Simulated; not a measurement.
# What r²SCAN and PBE0 cost for GeSiHO

GeSiHO (SMILES [O-][Si]#[GeH]) has 4 atoms, and is taken here with a charge of −1 and with spin multiplicity 3, which need not be its ground state. A run at the PBE0/def2-TZVPD level (146 basis functions) needed 6.0 s, on 2 threads of an Arm Neoverse V2. Every run below took under ten seconds.

Neighbour distances: Ge–Si 2.23 Å, Si–O 1.59 Å, Ge–H 1.71 Å. Single point, run with an electronic-structure code. Settings: def2-TZVPD (146 functions); unrestricted. PBE0 took 6.0 s on 2 threads of an Arm Neoverse V2. Result: energy −2441.87900 hartree.

Another geometry was used too. Neighbour distances: Ge–Si 2.21 Å, Si–O 1.57 Å, Ge–H 1.69 Å. Single point, run with an electronic-structure code. Settings: def2-SVPD (93 functions); unrestricted; no search from other starts. r²SCAN-D4 took 2.5 s on 2 threads of an Arm Neoverse V2. Result: energy −2441.82390 hartree.

The PBE0/def2-TZVPD run was launched with `dft run input.yaml --threads 2 --pin off --max-ram 4350MiB --events-out events.jsonl --progress --plain --runs-dir runs`.

Each time is the wall time of a single run on a host shared with other jobs, which makes it rough. The times of the program are those of a development build of December 2026. Unless noted, its times include a search for a lower state from other starts. Results belong to these settings; their convergence is not shown here.
